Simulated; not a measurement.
# C4H7NSi2: results and run times by method

C4H7NSi2 (SMILES C#C[SiH](C#C)N[SiH3]) has 14 atoms, and is taken here as neutral and with spin multiplicity 1. A run at the CCSD(T)/def2-SVP level (141 basis functions) needed 29 s, on 2 threads of an Intel Xeon at 2.7 GHz. Every run below took under a minute.

Neighbour distances include: Si–N 1.74 to 1.76 Å, Si–C 1.84 Å, C–C 1.23 Å, Si–H 1.50 to 1.51 Å. Single points, computed with an electronic-structure code. Hardware for each run: 2 threads of an Intel Xeon at 2.7 GHz.

| Method | Basis | Energy (hartree) | Correlation energy (hartree) | Wall time | Notes |
| --- | --- | --- | --- | --- | --- |
| MP2 | def2-TZVPP (337 functions) | −788.96811 | −1.05341 | 19 s | 15 frozen orbitals |
| CCSD(T) | def2-SVP (141 functions) | −788.41750 | −0.95442 | 29 s | 15 frozen orbitals |

No cost ratio is given, since the runs differ in settings.

Another geometry was used too. Neighbour distances include: Si–N 1.73 to 1.74 Å, Si–C 1.85 Å, C–C 1.20 Å, Si–H 1.46 to 1.47 Å. Single point, computed with an electronic-structure code. Settings: def2-SVP (141 functions); no search from other starts. r²SCAN-D4 took 2.6 s on 2 threads of an Intel Xeon at 2.7 GHz. Result: energy −789.76774 hartree, HOMO–LUMO gap 5.16 eV.

The CCSD(T)/def2-SVP run was launched with `dft run input.yaml --threads 2 --pin off --max-ram 5220MiB --events-out events.jsonl --progress --plain --runs-dir runs`.

Times are wall-clock times, each measured once on a host shared with other jobs, which makes it rough. The times of the program are those of a development build of December 2026. Unless noted, its times include a search for a lower state from other starts. Results belong to these settings; their convergence is not shown here.
